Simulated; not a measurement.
# Timings for CH5AlOSi: PBE and CAM-B3LYP

CH5AlOSi has 9 atoms, and is taken here with a charge of +1 and with spin multiplicity 2. A run at the CAM-B3LYP-D3(BJ)/aug-cc-pVTZ level (307 basis functions) took 2.8 min, on 2 threads of an Intel Xeon 6975P-C (Granite Rapids). Every run below took under five minutes.

Neighbour distances include: Al–Si 2.41 Å, Al–O 1.72 Å, Si–C 1.93 Å, C–O 1.44 Å. Single points, computed with an electronic-structure code. Settings: unrestricted. Each run used 2 threads of an Intel Xeon 6975P-C (Granite Rapids).
- PBE (def2-TZVP, 166 functions; also forces): 7.5 s; energy −647.57139 hartree
- CAM-B3LYP-D3(BJ) (aug-cc-pVTZ, 307 functions): 2.8 min; energy −647.95392 hartree

No ratio is drawn from the two times, since the runs differ in settings.

The CAM-B3LYP-D3(BJ)/aug-cc-pVTZ run was launched with `dft run in.yaml --threads 2 --pin off --events-out ev --progress --plain --max-ram 4352MiB`.

Times are wall-clock times, each measured once on a host shared with other jobs, which makes it rough. The program was a development build of December 2026, and later builds may differ in speed. Unless noted, its times include a search for a lower state from other starts. The results hold for the settings shown, and need not be converged.
